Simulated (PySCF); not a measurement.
# What ωB97X-D and PBE0 cost for C5H7NSeSi

C5H7NSeSi (SMILES [SeH][SiH2]c1ccccn1) has 15 atoms, and is taken here as neutral and with spin multiplicity 1. An NMR calculation at the PBE0/pcSseg-1 level (202 basis functions) finished in 33 s in PySCF, on 1 thread of an Arm Neoverse V2. Every run below took under a minute.

Neighbour distances include: Si–Se 2.27 Å, Si–C 1.89 Å, C–N 1.33 to 1.34 Å, C–C 1.39 to 1.40 Å. NMR calculations, computed with PySCF 2.14.0 (with in-house routines). Settings: pcSseg-1 (202 functions); density fitting. Each one ran with 1 thread of an Arm Neoverse V2.
- PBE0 (also field gradients): 33 s; mean C shielding 39.7 ppm, mean H shielding 25.17 ppm, HOMO–LUMO gap 5.52 eV
- ωB97X-D: 38 s; mean C shielding 38.8 ppm, mean H shielding 25.32 ppm, HOMO–LUMO gap 9.08 eV

No ratio is drawn from the two times, since the runs differ in settings.

Each time is the wall time of a single run on a shared host, where other jobs can slow it. Results belong to these settings; their convergence is not shown here.
